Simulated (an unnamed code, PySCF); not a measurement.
# What KT2 and PBE0 cost for C3H3FN2S

C3H3FN2S (SMILES Cc1nsnc1F) has 10 atoms, and is taken here as neutral and with spin multiplicity 1. An NMR calculation at the PBE0/pcSseg-1 level (141 basis functions) finished in 18 s in PySCF, on 1 thread of an Intel Xeon Platinum 8259CL (Cascade Lake).

Neighbour distances include: N–S 1.62 Å, C–F 1.33 Å, C–N 1.31 Å, C–C 1.42 to 1.48 Å. NMR calculations, computed with PySCF 2.14.0 (with in-house routines). Settings: density fitting. Hardware for each run: 1 thread of an Intel Xeon Platinum 8259CL (Cascade Lake).

| Method | Basis | Mean C shielding (ppm) | Mean H shielding (ppm) | HOMO–LUMO gap (eV) | Wall time | Notes |
| --- | --- | --- | --- | --- | --- | --- |
| KT2 | Sadlej pVTZ (203 functions) | 96.9 | 29.34 | 4.24 | 64 s |  |
| OLYP | pcSseg-1 (141 functions) | 76.4 | 29.03 | 4.31 | 28 s | also field gradients and a triplet excitation |
| PBE0 | pcSseg-1 (141 functions) | 75.0 | 28.95 | 6.23 | 18 s | also field gradients |

No ratio to KT2 is drawn for PBE0/pcSseg-1, since the runs differ in settings.

Neighbour distances include: N–S 1.62 Å, C–F 1.33 Å, C–N 1.31 Å, C–C 1.42 to 1.48 Å. Single point, run with the unnamed code. Settings: def2-SVP (117 functions); no search from other starts. r²SCAN-D4 result: energy −723.07974 hartree.

The r²SCAN-D4/def2-SVP run was launched with `dft run input.yaml --threads 2 --pin off --max-ram 4350MiB --events-out events.jsonl --progress --plain --runs-dir runs`.

Times are wall-clock times, each measured once on a shared host, where other jobs can slow it. The unnamed code was a development build of December 2026. The results hold for the settings shown, and need not be converged.
